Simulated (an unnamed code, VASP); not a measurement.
# Hf12Si12: LDA and r²SCAN

The system is a slab of composition Hf12Si12. A relaxation of the atoms at the r²SCAN level (24 atoms, 7×5×1 k mesh) took 7.3 min in the unnamed code, on 4 threads of an Intel Xeon 6975P-C (Granite Rapids).

Cell: 24 atoms, edges of 3.728, 6.769 and 29.183 Å, angles of 90°. Single point with forces, stress and fields on a grid, run with VASP 6.6.1. Settings: plane waves to 400 eV with PAW (Hf_pv, Si); a 9×5×1 k mesh; no spin polarisation; LDA with 1 MPI rank on an Intel Xeon. Result: no gap, largest force 0.032 eV/Å.

Another structure of this composition, at the start: 24 atoms, edges of 5.225, 6.863 and 24.438 Å, angles of 90°. Relaxation of the atoms, computed with the unnamed code. Settings: plane waves to 500 eV with PAW; a 7×5×1 k mesh; no spin polarisation. r²SCAN took 7.3 min on 4 threads of an Intel Xeon 6975P-C (Granite Rapids). Result: no gap.

The r²SCAN run was launched with `dft run input.yaml --threads 4 --pin off --max-ram 10240MiB --backend cpu --events-out ev --progress --plain --runs-dir out`.

Times are wall-clock times, each measured once on a host shared with other jobs, which makes it rough. The unnamed code was a development build of December 2026, and later builds may differ in speed. The results hold for the settings shown, and need not be converged.
